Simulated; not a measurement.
# Timings for CH2AlPTe: HF and r²SCAN

CH2AlPTe (SMILES [AlH2-]1[C]2=P[Te+]12) has 6 atoms, and is taken here as neutral and with spin multiplicity 1. A run at the r²SCAN-D4/def2-SVP level (86 basis functions) needed 3.9 s, on 1 thread of an Intel Xeon at 2.5 GHz (Skylake/Cascade Lake). Every run below took under ten seconds.

Neighbour distances include: P–Te 2.52 Å, Al–Te 2.70 Å, C–Te 2.38 Å, C–P 1.63 Å. Single points, computed with an electronic-structure code. Hardware for each run: 1 thread of an Intel Xeon at 2.5 GHz (Skylake/Cascade Lake).

| Method | Basis | Energy (hartree) | Wall time | Notes |
| --- | --- | --- | --- | --- |
| r²SCAN-D4 | def2-SVP (86 functions) | −890.87265 | 3.9 s | no search from other starts; core potential |
| HF | STO-3G (52 functions) | −7161.57817 | 1.8 s |  |

No ratio is drawn from the two times, since the runs differ in settings.

The r²SCAN-D4/def2-SVP run was launched with `dft run input.yaml --threads 1 --pin off --max-ram 2610MiB --events-out events.jsonl --progress --plain --runs-dir runs`.

Each time is the wall time of a single run on a shared host, where other jobs can slow it. The program was a development build of December 2026, and later builds may differ in speed. Unless noted, its times include a search for a lower state from other starts. Results belong to these settings; their convergence is not shown here.
